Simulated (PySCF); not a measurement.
# How long does PBE0 take for C4H8ClGa?

C4H8ClGa (SMILES [Cl][Ga]1[CH2]CC[CH2]1) has 14 atoms, and is taken here as neutral and with spin multiplicity 1. An NMR calculation at the PBE0/pcSseg-1 level (173 basis functions) finished in 18 s in PySCF, on 1 thread of an Arm Neoverse V2. Every run below took under five minutes.

Neighbour distances: Ga–Cl 2.15 Å, Ga–C 1.97 Å, C–C 1.54 Å, C–H 1.10 to 1.11 Å. NMR calculations, run with PySCF 2.14.0 (with in-house routines). Settings: density fitting. Hardware for each run: 1 thread of an Arm Neoverse V2.
- PBE (pcSseg-2, 362 functions): 72 s; mean C shielding 155.8 ppm, mean H shielding 29.93 ppm, HOMO–LUMO gap 4.18 eV
- PBE0 (pcSseg-1, 173 functions; also field gradients): 18 s; mean C shielding 164.3 ppm, mean H shielding 30.20 ppm, HOMO–LUMO gap 6.18 eV

No cost ratio is given, since the runs differ in settings.

Times are wall-clock times, each measured once on a host shared with other jobs, which makes it rough. The results hold for the settings shown, and need not be converged.
